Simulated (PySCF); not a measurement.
# C2H13Ge2NSi at 2 levels of theory: results, times and hardware

C2H13Ge2NSi (SMILES C[N](C)[GeH2][GeH2][SiH3]) has 19 atoms, and is taken here as neutral and with spin multiplicity 1. An NMR calculation at the PBE0/pcSseg-1 level (222 basis functions) needed 51 s in PySCF, on 1 thread of an Arm Neoverse V2. Every run below took under five minutes.

Neighbour distances include: Ge–Ge 2.44 Å, Ge–Si 2.38 Å, Ge–N 1.84 Å, C–N 1.44 Å. NMR calculations, run with PySCF 2.14.0 (with in-house routines). Settings: pcSseg-1 (222 functions); density fitting. Each run used 1 thread of an Arm Neoverse V2.
- CAM-B3LYP: 69 s; mean C shielding 140.2 ppm, mean H shielding 28.16 ppm, HOMO–LUMO gap 8.28 eV
- PBE0 (also field gradients): 51 s; mean C shielding 141.9 ppm, mean H shielding 28.05 ppm, HOMO–LUMO gap 5.97 eV

No cost ratio is given, since the runs differ in settings.

Times are wall-clock times, each measured once on a host shared with other jobs, which makes it rough. The results hold for the settings shown, and need not be converged.
